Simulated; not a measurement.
# How long does CCSD(T) take for C7H8O?

C7H8O (SMILES C#CC=CC=COC) has 16 atoms, and is taken here as neutral and with spin multiplicity 1. A run at the CCSD(T)/def2-SVP level (152 basis functions) needed 69 s, on 2 threads of an Arm Neoverse V2.

Neighbour distances: C–O 1.35 to 1.42 Å, C–C 1.23 to 1.44 Å, C–H 1.08 to 1.11 Å. Single points, run with an electronic-structure code. Hardware for each run: 2 threads of an Arm Neoverse V2.
- MP2 (def2-TZVPP, 360 functions; 8 frozen orbitals): 17 s; energy −345.95549 hartree, correlation energy −1.34924 hartree
- CCSD(T) (def2-SVP, 152 functions; 8 frozen orbitals): 69 s; energy −345.42850 hartree, correlation energy −1.21031 hartree

No ratio is drawn from the two times, since the runs differ in settings.

Another geometry was used too. Neighbour distances: C–O 1.35 to 1.41 Å, C–C 1.20 to 1.44 Å, C–H 1.05 to 1.09 Å. Single point, run with an electronic-structure code. Settings: def2-SVP (152 functions); no search from other starts. r²SCAN-D4 took 2.8 s on 2 threads of an Arm Neoverse V2. Result: energy −346.20423 hartree, HOMO–LUMO gap 3.39 eV.

The CCSD(T)/def2-SVP run was launched with `dft run input.yaml --threads 2 --pin off --max-ram 5220MiB --events-out events.jsonl --progress --plain --runs-dir runs`.

Times are wall-clock times, each measured once on a shared host, where other jobs can slow it. The program was a development build of December 2026, and later builds may differ in speed. Unless noted, its times include a search for a lower state from other starts. Results belong to these settings; their convergence is not shown here.
